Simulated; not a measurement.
# How long does PBE0 take for AlSiN2H9O2?

AlSiN2H9O2 has 15 atoms, and is taken here as neutral and with spin multiplicity 1. A geometry optimisation at the PBE0/cc-pVDZ level (137 basis functions) needed 60 s, on 4 threads of an Arm Neoverse V1.

Neighbour distances at the start include: Si–O 1.67 Å, Al–O 1.77 Å, Al–N 1.78 to 1.79 Å, Si–H 1.50 Å. No bond of normal length joins AlSiN2H7O and H2O, which come within 2.21 Å. Geometry optimisation, run with an electronic-structure code. Settings: cc-pVDZ (137 functions). PBE0 took 60 s on 4 threads of an Arm Neoverse V1. Result: energy −796.94373 hartree, dipole 2.11 D.

Neighbour distances at the start include: Si–O 1.64 Å, Al–O 1.76 Å, Al–N 1.77 to 1.79 Å, Si–H 1.49 Å. No bond of normal length joins AlSiN2H7O and H2O, which come within 2.21 Å. Geometry optimisation, computed with an electronic-structure code. Settings: 6-31G* (116 functions). r²SCAN took 68 s on 4 threads of an Arm Neoverse V2. Result: energy −797.23200 hartree, dipole 2.09 D.

The PBE0/cc-pVDZ run was launched with `dft run input.yaml --threads 4 --pin off --max-ram 5120MiB --backend cpu --events-out ev --progress --plain --runs-dir out`.

Times are wall-clock times, each measured once on a host shared with other jobs, which makes it rough. The times of the program are those of a development build of December 2026. Unless noted, its times include a search for a lower state from other starts. The results hold for the settings shown, and need not be converged.
